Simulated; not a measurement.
# What PBE and PBE0 cost for B6P6H22

B6P6H22 has 34 atoms, and is taken here as neutral and with spin multiplicity 3, which need not be its ground state. A run at the PBE0-D4/def2-SVP level (302 basis functions) took 62 s, on 4 threads of an Arm Neoverse V1. Every run below took under five minutes.

Neighbour distances: B–P 1.95 to 1.96 Å, P–H 1.41 to 1.42 Å, B–H 1.21 to 1.22 Å. Single points, computed with an electronic-structure code. Settings: def2-SVP (302 functions); unrestricted; no search from other starts. Each one ran with 4 threads of an Arm Neoverse V1.
- PBE-D4 (started from an earlier run): 29 s; energy −2208.43145 hartree
- PBE0-D4: 62 s; energy −2208.66423 hartree

No ratio is drawn from the two times, since the runs differ in settings.

The PBE0-D4 run was launched with `dft run in.yaml --threads 4 --pin off --events-out ev --progress --plain --max-ram 6963MiB`.

Each time is the wall time of a single run on a shared host, where other jobs can slow it. The program was a development build of December 2026, and later builds may differ in speed. Results belong to these settings; their convergence is not shown here.
